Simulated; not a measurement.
How long does CCSD(T) take for AlSiN2H5O?

AlSiN2H5O (SMILES [NH2][Al]1[NH][SiH]1O) has 10 atoms, and is taken here as neutral and with spin multiplicity 1. A run at the CCSD(T)/def2-TZVPP level (247 basis functions) took 2.1 min, on 4 threads of an Arm Neoverse V1. Every run below took under five minutes.

Neighbour distances include: Al–Si 2.30 Å, Si–O 1.65 Å, Si–N 1.74 Å, Al–N 1.76 to 1.79 Å. Single points, run with an electronic-structure code. Hardware for each run: 4 threads of an Arm Neoverse V1.

Method     Basis                       Energy (hartree)  Correlation energy (hartree)  HOMO–LUMO gap (eV)  Dipole (D)  Wall time  Notes
BLYP-D4    def2-TZVPP (247 functions)  −719.83841        –                             3.71                –           2.0 s
revPBE-D4  def2-TZVPP (247 functions)  −719.71129        –                             3.79                –           2.0 s
B97M-V     def2-TZVPP (247 functions)  −719.69269        –                             4.10                –           8.5 s
r²SCAN-D4  def2-TZVPP (247 functions)  −719.72133        –                             4.26                3.11        4.5 s      also forces
HSE06-D4   def2-TZVPP (247 functions)  −719.40720        –                             4.78                –           3.4 s
PBE0-D4    def2-TZVPP (247 functions)  −719.42894        –                             5.54                –           3.0 s
ωB97X-V    def2-TZVPP (247 functions)  −719.71629        –                             9.63                –           8.5 s
PBE-QIDH   def2-TZVPP (247 functions)  −719.22498        –                             –                   –           6.0 s      13 frozen orbitals
MP2        def2-QZVPP (461 functions)  −718.67358        −0.91986                      –                   –           21 s       13 frozen orbitals
RPA@PBE    def2-TZVPP (247 functions)  −719.03568        −1.37079                      –                   –           6.5 s      13 frozen orbitals
CCSD(T)    def2-TZVPP (247 functions)  −718.64600        −0.91798                      –                   –           2.1 min    13 frozen orbitals

On like hardware and at like settings, PBE-QIDH/def2-TZVPP took about 3.0 times as long as BLYP-D4/def2-TZVPP, RPA@PBE/def2-TZVPP about 3.3 times and CCSD(T)/def2-TZVPP about 63 times. No ratio to BLYP-D4/def2-TZVPP is drawn for r²SCAN-D4/def2-TZVPP or MP2/def2-QZVPP, since the runs differ in settings.

The CCSD(T)/def2-TZVPP run was launched with:
    dft run in.yaml --threads 4 --pin off --events-out ev --progress --plain --max-ram 10444MiB

Each time is the wall time of a single run on a shared host, where other jobs can slow it. The times of the program are those of a development build of December 2026. Unless noted, its times include a search for a lower state from other starts. Results belong to these settings; their convergence is not shown here.
